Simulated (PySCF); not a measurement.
# The cost of calculations on C4H7BF2S

C4H7BF2S has 15 atoms, and is taken here as neutral and with spin multiplicity 1. An NMR calculation at the PBE0/pcSseg-1 level (178 basis functions) took 25 s in PySCF, on 1 thread of an Arm Neoverse V1.

Neighbour distances include: C–S 1.63 Å, B–S 2.32 Å, B–F 1.35 Å, C–C 1.49 to 1.52 Å. NMR calculations, computed with PySCF 2.14.0 (with in-house routines). Settings: pcSseg-1 (178 functions); density fitting. Each one ran with 1 thread of an Arm Neoverse V1.
- KT2: 36 s; mean C shielding 92.1 ppm, mean H shielding 28.85 ppm, HOMO–LUMO gap 2.86 eV
- PBE0 (continuum solvent, methanol): 25 s; mean C shielding 84.7 ppm, mean H shielding 28.70 ppm, HOMO–LUMO gap 5.10 eV

No ratio is drawn from the two times, since the runs differ in settings.

Times are wall-clock times, each measured once on a shared host, where other jobs can slow it. Results belong to these settings; their convergence is not shown here.
